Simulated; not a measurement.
# C2H3MgSi: results and run times by method

C2H3MgSi (SMILES [Mg][C]#C[SiH3]) has 7 atoms, and is taken here as neutral and with spin multiplicity 2. A run at the CCSD(T)/def2-SVP level (79 basis functions) needed 18 s, on 1 thread of an Arm Neoverse V1. Every run below took under a minute.

Neighbour distances: Si–C 1.83 Å, Mg–C 2.06 Å, C–C 1.23 Å, Si–H 1.49 Å. Single points, run with an electronic-structure code. Settings: unrestricted. Hardware for each run: 1 thread of an Arm Neoverse V1.
- PBE0 (def2-TZVPD, 179 functions; also forces): 17 s; energy −567.21189 hartree, dipole 2.59 D
- MP2 (def2-TZVPP, 178 functions; 8 frozen orbitals): 11 s; energy −566.60648 hartree, correlation energy −0.59736 hartree
- CCSD(T) (def2-SVP, 79 functions; 8 frozen orbitals): 18 s; energy −566.15712 hartree, correlation energy −0.41124 hartree

No ratio to PBE0/def2-TZVPD is drawn for MP2/def2-TZVPP or CCSD(T)/def2-SVP, since the runs differ in settings.

Another geometry was used too. Neighbour distances: Si–C 1.84 Å, Mg–C 2.12 Å, C–C 1.22 Å, Si–H 1.47 Å. Single point, computed with an electronic-structure code. Settings: def2-SVP (79 functions); unrestricted; no search from other starts. r²SCAN-D4 took 5.1 s on 1 thread of an Arm Neoverse V1. Result: energy −567.17428 hartree.

The CCSD(T)/def2-SVP run was launched with `dft run input.yaml --threads 1 --pin off --max-ram 2610MiB --events-out events.jsonl --progress --plain --runs-dir runs`.

Times are wall-clock times, each measured once on a host shared with other jobs, which makes it rough. The times of the program are those of a development build of December 2026. Unless noted, its times include a search for a lower state from other starts. Results belong to these settings; their convergence is not shown here.
